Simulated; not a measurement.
# CHGeLiZn at 2 levels of theory: results, times and hardware

CHGeLiZn has 5 atoms, and is taken here as neutral and with spin multiplicity 1. A run at the r²SCAN-D4/def2-SVP level (91 basis functions) finished in 8.2 s, on 1 thread of an Intel Xeon at 2.5 GHz (Skylake/Cascade Lake).

Neighbour distances include: Ge–C 1.73 Å, Zn–C 1.87 Å, Li–Ge 2.87 Å, Li–Zn 2.75 Å. Single points, run with an electronic-structure code. Each one ran with 1 thread of an Intel Xeon at 2.5 GHz (Skylake/Cascade Lake).

| Method | Basis | Energy (hartree) | Wall time | Notes |
| --- | --- | --- | --- | --- |
| r²SCAN-D4 | def2-SVP (91 functions) | −3901.85711 | 8.2 s | no search from other starts |
| HF | STO-3G (47 functions) | −3854.30400 | 15 s |  |

No ratio is drawn from the two times, since the runs differ in settings. A busy host probably lengthened the runs of r²SCAN-D4/def2-SVP and HF/STO-3G.

The r²SCAN-D4/def2-SVP run was launched with `dft run input.yaml --threads 1 --pin off --max-ram 2610MiB --events-out events.jsonl --progress --plain --runs-dir runs`.

Each time is the wall time of a single run on a shared host, where other jobs can slow it. The times of the program are those of a development build of December 2026. Unless noted, its times include a search for a lower state from other starts. The results hold for the settings shown, and need not be converged.
